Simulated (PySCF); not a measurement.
# Timings for B2NH3Cl2: B97-2 and PBE0

B2NH3Cl2 (SMILES NBB(Cl)Cl) has 8 atoms, and is taken here as neutral and with spin multiplicity 1. An NMR calculation at the PBE0/pcSseg-1 level (114 basis functions) finished in 15 s in PySCF, on 1 thread of an Intel Xeon at 2.5 GHz. Every run below took under a minute.

Neighbour distances include: B–Cl 1.76 Å, B–N 1.39 Å, B–B 1.70 Å, N–H 1.01 Å. NMR calculations, computed with PySCF 2.14.0 (with in-house routines). Settings: density fitting. Each run used 1 thread of an Intel Xeon at 2.5 GHz.

| Method | Basis | Mean H shielding (ppm) | HOMO–LUMO gap (eV) | Wall time | Notes |
| --- | --- | --- | --- | --- | --- |
| B97-2 | pcSseg-2 (236 functions) | 26.79 | 6.30 | 47 s |  |
| PBE0 | pcSseg-1 (114 functions) | 26.17 | 6.62 | 15 s | continuum solvent, dimethylsulfoxide |

No ratio is drawn from the two times, since the runs differ in settings.

Each time is the wall time of a single run on a host shared with other jobs, which makes it rough. The results hold for the settings shown, and need not be converged.
